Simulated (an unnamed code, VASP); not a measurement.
What r²SCAN cost for C3AsN3

The system is a crystal of composition C3AsN3. A run at the r²SCAN level (14 atoms, 5×5×3 k mesh) finished in 2.8 min in the unnamed code, on 1 thread of an Arm Neoverse V2, building on an earlier run.

Starting cell: 14 atoms, space group C2, edges of 5.668, 5.668 and 8.799 Å, angles of 98.9°, 98.9° and 73.8°, 19.02 Å³ per atom. Relaxation of the atoms, run with VASP 6.6.1. Settings: plane waves to 520 eV with PAW (As, C, N); a 5×5×4 k mesh; no spin polarisation; PBE. Result: gap 4.49 eV.

Another cell: 14 atoms, space group C2, edges of 5.759, 5.759 and 8.941 Å, angles of 81.1°, 81.1° and 73.8°, 19.96 Å³ per atom. Single point with forces, stress, bands on a path, DOS, populations and fields on a grid, computed with the unnamed code. Settings: plane waves to 500 eV with PAW; a 5×5×3 k mesh; no spin polarisation; started from an earlier run. r²SCAN took 2.8 min on 1 thread of an Arm Neoverse V2. Result: gap 4.86 eV, pressure 2.1 GPa, largest force 6.227 eV/Å.

The forces show that the atoms are well away from equilibrium.

The r²SCAN run was launched with:
    dft run input.yaml --threads 1 --pin off --max-ram 2560MiB --backend cpu --events-out ev --progress --plain --runs-dir out

Each time is the wall time of a single run on a shared host, where other jobs can slow it. The times of the unnamed code are those of a development build of December 2026. Gaps are read on the k mesh, which can miss the band edges. Results belong to these settings; their convergence is not shown here.
